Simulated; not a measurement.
The cost of calculations on C3H11BSi

C3H11BSi has 16 atoms, and is taken here with a charge of +1 and with spin multiplicity 2. A run at the PBE0-D4/def2-TZVP level (227 basis functions) took 24 s, on 2 threads of an AMD EPYC 7R13 (Zen 3).

Neighbour distances: Si–C 1.89 Å, B–C 1.56 to 1.57 Å, Si–H 1.50 Å, C–H 1.10 to 1.11 Å. Single points, run with an electronic-structure code. Settings: def2-TZVP (227 functions); unrestricted; no search from other starts. Each one ran with 2 threads of an AMD EPYC 7R13 (Zen 3).

Method   Energy (hartree)  Wall time  Notes
PBE-D4   −434.62585        13 s       started from an earlier run
LC-ωPBE  −434.78533        15 s       started from an earlier run
PBE0-D4  −434.67771        24 s

No ratio to PBE-D4 is drawn for LC-ωPBE or PBE0-D4, because of different settings or a start from an earlier run.

The PBE0-D4 run was launched with:
    dft run in.yaml --threads 2 --pin off --events-out ev --progress --plain --max-ram 32768MiB --backend cpu

Each time is the wall time of a single run on a host shared with other jobs, which makes it rough. The times of the program are those of a development build of December 2026. Results belong to these settings; their convergence is not shown here.
